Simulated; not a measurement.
# Mg3Sb at 4 levels of theory: results, times and hardware

The system is a crystal of composition Mg3Sb. A run at the HSE06 level (4 atoms, 6×6×6 k mesh) took 6.9 min, on 2 threads of an Arm Neoverse V2. Every run below took under ten minutes.

Cell: 4 atoms, space group Pm-3m, edges of 4.508 Å, angles of 90°, 22.90 Å³ per atom. Single points with forces, stress, DOS and populations, computed with an electronic-structure code. Settings: no spin polarisation.
- PBE (plane waves to 420 eV with PAW; 10×10×10 mesh; also bands on a path, Bader charges and fields on a grid): 37 s on 1 thread of an Intel Xeon Platinum 8488C (Sapphire Rapids); no gap, pressure 0.0 GPa
- r²SCAN (plane waves to 500 eV with PAW; 10×10×10 mesh; also bands on a path, Bader charges and fields on a grid): 62 s on 1 thread of an Intel Xeon Platinum 8488C (Sapphire Rapids); no gap, pressure −1.1 GPa
- HSE06 (plane waves to 420 eV with PAW; 6×6×6 mesh; also bands on a path and fields on a grid): 6.9 min on 2 threads of an Arm Neoverse V2; no gap, pressure −0.8 GPa
- PBE0 (plane waves to 420 eV with PAW; 6×6×6 mesh): 85 s on 2 threads of an Arm Neoverse V2; no gap, pressure −1.2 GPa

No ratio to PBE is drawn for r²SCAN, HSE06 or PBE0, since the runs differ in hardware or settings.

The HSE06 run was launched with `dft run input.yaml --threads 2 --pin off --max-ram 5120MiB --backend cpu --events-out ev --progress --plain --runs-dir out`.

Each time is the wall time of a single run on a shared host, where other jobs can slow it. The times of the program are those of a development build of December 2026. Results belong to these settings; their convergence is not shown here.
